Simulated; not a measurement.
# C2H2F2Te at 2 levels of theory: results, times and hardware

C2H2F2Te (SMILES C=C=[Te](F)F) has 7 atoms, and is taken here as neutral and with spin multiplicity 1. A run at the r²SCAN-D4/def2-SVP level (92 basis functions) needed 6.0 s, on 1 thread of an AMD EPYC (Zen 3). Every run below took under ten seconds.

Neighbour distances: Te–F 2.09 Å, C–Te 1.94 Å, C–C 1.28 Å, C–H 1.08 Å. Single points, run with an electronic-structure code. Each run used 1 thread of an AMD EPYC (Zen 3).
- r²SCAN-D4 (def2-SVP, 92 functions; no search from other starts; core potential): 6.0 s; energy −544.76718 hartree
- HF (STO-3G, 49 functions): 2.1 s; energy −6818.83469 hartree

No ratio is drawn from the two times, since the runs differ in settings.

The r²SCAN-D4/def2-SVP run was launched with `dft run input.yaml --threads 1 --pin off --max-ram 2610MiB --events-out events.jsonl --progress --plain --runs-dir runs`.

Times are wall-clock times, each measured once on a host shared with other jobs, which makes it rough. The times of the program are those of a development build of December 2026. Unless noted, its times include a search for a lower state from other starts. The results hold for the settings shown, and need not be converged.
